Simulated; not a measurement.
# What HF and r²SCAN cost for CH5NaOSi2

CH5NaOSi2 has 10 atoms, and is taken here as neutral and with spin multiplicity 1. A run at the r²SCAN-D4/def2-SVP level (104 basis functions) needed 2.1 s, on 2 threads of an Arm Neoverse V2. Every run below took under ten seconds.

Neighbour distances include: Si–Si 2.29 Å, Na–Si 2.92 to 3.06 Å, Si–O 1.54 Å, Si–C 1.92 Å. Single points, run with an electronic-structure code. Each run used 2 threads of an Arm Neoverse V2.
- r²SCAN-D4 (def2-SVP, 104 functions; no search from other starts): 2.1 s; energy −857.16533 hartree
- HF (STO-3G, 42 functions): 0.16 s; energy −845.17993 hartree

No ratio is drawn from the two times, since the runs differ in settings.

The r²SCAN-D4/def2-SVP run was launched with `dft run input.yaml --threads 2 --pin off --max-ram 4350MiB --events-out events.jsonl --progress --plain --runs-dir runs`.

Each time is the wall time of a single run on a shared host, where other jobs can slow it. The program was a development build of December 2026, and later builds may differ in speed. Unless noted, its times include a search for a lower state from other starts. The results hold for the settings shown, and need not be converged.
